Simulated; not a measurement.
# What PBE and HSE06 cost for InGa35N36

The system is a supercell of composition InGa35N36. A run at the HSE06 level (72 atoms, 1×1×1 shifted k mesh) needed 22 s, on one NVIDIA H100 GPU and 4 threads of an AMD EPYC 7R13 (Zen 3), building on an earlier run. Every run below took under a minute.

Cell: 72 atoms, edges of 9.656, 9.656 and 10.487 Å, angles of 90°, 90° and 120°, 11.76 Å³ per atom. Single points with forces, run with an electronic-structure code. Settings: no spin polarisation. Hardware for each run: one NVIDIA H100 GPU and 4 threads of an AMD EPYC 7R13 (Zen 3).

| Method | Basis | k mesh | Gap (eV) | Largest force (eV/Å) | Wall time | Notes |
| --- | --- | --- | --- | --- | --- | --- |
| PBE | PAW (an earlier set), 420 eV | 2×2×2 shifted | 2.67 | 0.045 | 8.6 s | started from an earlier run; also populations and analysis of states |
| r²SCAN | PAW (an earlier set), 500 eV | 2×2×2 shifted | 3.07 | 0.071 | 6.9 s |  |
| HSE06 | PAW (an earlier set), 420 eV | 1×1×1 shifted | 4.76 | 0.137 | 22 s | started from an earlier run; also populations and analysis of states |

No ratio to PBE is drawn for r²SCAN or HSE06, since the runs differ in settings.

Each time is the wall time of a single run on a shared host, where other jobs can slow it. Other jobs may have used the GPU too. The times of the program are those of a development build of December 2026. Gaps lie between the cell's highest filled and lowest empty level on the k mesh. The 1×1×1 mesh is coarse, and a denser one would cost more. The results hold for the settings shown, and need not be converged.
